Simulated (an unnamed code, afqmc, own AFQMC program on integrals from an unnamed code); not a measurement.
# MoS: results and run times by method

MoS has 2 atoms, and is taken here with a charge of +1 and with spin multiplicity 4, which need not be its ground state. A run at the CCSD(T)/def2-QZVPP level (151 basis functions) needed 2.8 min in the unnamed code, on 1 thread of an Arm Neoverse V2.

Neighbour distances: Mo–S 2.05 Å. Single points, computed with the unnamed code. Settings: core potential. Hardware for each run: 1 thread of an Arm Neoverse V2.

| Method | Basis | Energy (hartree) | Correlation energy (hartree) | Wall time | Notes |
| --- | --- | --- | --- | --- | --- |
| PBE | def2-SVP (49 functions) | −465.79005 | – | 6.0 s | unrestricted |
| r²SCAN | def2-SVP (49 functions) | −465.94551 | – | 9.0 s | unrestricted |
| HF | def2-SVP (49 functions) | −464.69006 | – | 2.3 s | unrestricted |
| B3LYP | def2-SVP (49 functions) | −465.96545 | – | 4.1 s | unrestricted |
| PBE0 | def2-SVP (49 functions) | −465.78011 | – | 2.3 s | unrestricted |
| ωB97M-V | def2-SVP (49 functions) | −465.81031 | – | 9.5 s | unrestricted |
| B2PLYP | def2-SVP (49 functions) | −465.60539 | – | 13 s | 9 frozen orbitals; unrestricted |
| MP2 | def2-SVP (49 functions) | −465.99359 | −0.33837 | 3.0 s | 5 frozen orbitals; unrestricted; scalar-relativistic; also forces |
| RPA@PBE | def2-SVP (49 functions) | −465.03362 | −0.40386 | 10 s | 9 frozen orbitals; unrestricted |
| CCSD(T) | def2-SVP (49 functions) | −464.93060 | −0.24054 | 14 s | 9 frozen orbitals; unrestricted; also forces |
| CCSD(T) | def2-QZVPP (151 functions) | −465.19611 | −0.33071 | 2.8 min | 9 frozen orbitals; unrestricted |
| CCSDT(Q) | def2-SVP (49 functions) | −464.93307 | −0.29412 | 45 s | 9 frozen orbitals; restricted open-shell |

No ratio to PBE/def2-SVP is drawn for the higher levels, because of different settings or searches for a lower state. ⟨S²⟩ of the unrestricted determinant reaches 4.88, against 3.75 for a pure spin state. The T1 diagnostic reaches 0.087, so coupled cluster is less dependable here than usual.

The geometry is the same as above. Single point, run with afqmc (an in-house AFQMC program). Settings: def2-SVP (49 functions); unrestricted; 11 correlated electrons; integrals made beforehand. AFQMC/HF (phaseless, with the HF trial state; statistical error 2.75 millihartree) result: energy −464.93350 hartree.

The CCSD(T)/def2-QZVPP run was launched with `dft run in.yaml --threads 1 --pin off --events-out ev --progress --plain --max-ram 1843MiB`.

Each time is the wall time of a single run on a host shared with other jobs, which makes it rough. The times of the unnamed code are those of a development build of December 2026. Unless noted, its times include a search for a lower state from other starts. Results belong to these settings; their convergence is not shown here.
